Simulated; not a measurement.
# How long does HSE06 take for Si54C?

The system is a supercell of composition Si54C with a charge of +1 per cell. A run at the HSE06 level (55 atoms, 1×1×1 shifted k mesh) finished in 35 s, on one NVIDIA H100 GPU and 4 threads of an AMD EPYC 7R13 (Zen 3), building on an earlier run. Every run below took under a minute.

Cell: 55 atoms, edges of 11.603 Å, angles of 60°, 20.08 Å³ per atom. Single points with forces, computed with an electronic-structure code. Settings: spin-polarised; total moment held. Each one ran with one NVIDIA H100 GPU and 4 threads of an AMD EPYC 7R13 (Zen 3).
- PBE (plane waves to 420 eV with PAW (an earlier set); 2×2×2 shifted mesh; started from an earlier run; also populations, field gradients and analysis of states): 12 s; gap 0.09 eV, largest force 0.039 eV/Å, net moment 1.00 μB
- r²SCAN (plane waves to 500 eV with PAW (an earlier set); 2×2×2 shifted mesh): 7.0 s; gap 0.47 eV, largest force 0.190 eV/Å, net moment 1.00 μB
- HSE06 (plane waves to 420 eV with PAW (an earlier set); 1×1×1 shifted mesh; started from an earlier run; also populations, field gradients and analysis of states): 35 s; largest force 0.474 eV/Å

No ratio to PBE is drawn for r²SCAN or HSE06, since the runs differ in settings. At one k point in this cell, the results of HSE06 may be off.

Each time is the wall time of a single run on a shared host, where other jobs can slow it. Other jobs may have used the GPU too. The times of the program are those of a development build of December 2026. With spin, its times can include a search for a lower state. Gaps lie between the cell's highest filled and lowest empty level on the k mesh. The results hold for the settings shown, and need not be converged.
